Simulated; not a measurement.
The cost of calculations on Fe3GaO6

The system is a crystal of composition Fe3GaO6. A run at the r²SCAN level (10 atoms, 12×12×12 k mesh) took 7.0 min, on 4 threads of an Intel Xeon 6975P-C (Granite Rapids). Every run below took under ten minutes.

Cell: 10 atoms, space group R3, edges of 5.411 Å, angles of 55.3°, 9.99 Å³ per atom. Single points with forces, stress, bands on a path, DOS, Bader charges, populations and fields on a grid, computed with an electronic-structure code. Settings: a 12×12×12 k mesh; spin-polarised. Hardware for each run: 4 threads of an Intel Xeon 6975P-C (Granite Rapids).

Method  Basis        Gap (eV)  Pressure (GPa)  Largest force (eV/Å)  Net moment (μB)  Wall time  Notes
PBE     PAW, 420 eV  none      0.0             0.007                 11.00            3.2 min    started from an earlier run
r²SCAN  PAW, 500 eV  none      5.5             –                     14.85            7.0 min

No cost ratio is given, since the runs differ in settings.

The r²SCAN run was launched with:
    dft run input.yaml --threads 4 --pin off --max-ram 8192MiB --backend cpu --events-out ev --progress --plain --runs-dir out

Each time is the wall time of a single run on a shared host, where other jobs can slow it. The program was a development build of December 2026, and later builds may differ in speed. With spin, its times can include a search for a lower state. Some runs may not have reached the lowest state. Results belong to these settings; their convergence is not shown here.
